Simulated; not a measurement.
# How long does RPA@PBE take for Mg3O4?

Mg3O4 has 7 atoms, and is taken here with a charge of −1 and with spin multiplicity 2. A run at the RPA@PBE/def2-TZVPD level (265 basis functions) needed 55 s, on 4 threads of an AMD EPYC, building on an earlier run. Every run below took under five minutes.

Neighbour distances: Mg–Mg 2.64 to 2.84 Å, Mg–O 1.84 to 2.28 Å, O–O 1.51 Å. Single points, run with an electronic-structure code. Settings: def2-TZVPD (265 functions); unrestricted; no search from other starts; started from an earlier run. Each one ran with 4 threads of an AMD EPYC.

| Method | Energy (hartree) | Correlation energy (hartree) | Wall time | Notes |
| --- | --- | --- | --- | --- |
| BLYP-D4 | −901.43831 | – | 23 s |  |
| PBE-D4 | −900.75859 | – | 24 s | also forces |
| B97M-V | −901.18437 | – | 71 s |  |
| r²SCAN-D4 | −901.20830 | – | 37 s |  |
| PBE0-D4 | −900.77809 | – | 43 s |  |
| PBE-QIDH | −900.63297 | – | 52 s | 7 frozen orbitals |
| MP2 | −900.09784 | −1.59217 | 45 s | 7 frozen orbitals |
| RPA@PBE | −900.78363 | −2.37754 | 55 s | 7 frozen orbitals |

No ratio to PBE-D4 is drawn for the higher levels, since the runs differ in settings. The highest filled level lies above zero in at least one run, where the extra charge is then held only by the finite basis.

The RPA@PBE run was launched with `dft run in.yaml --threads 4 --pin off --events-out ev --progress --plain --max-ram 8704MiB`.

Times are wall-clock times, each measured once on a shared host, where other jobs can slow it. The times of the program are those of a development build of December 2026. The results hold for the settings shown, and need not be converged.
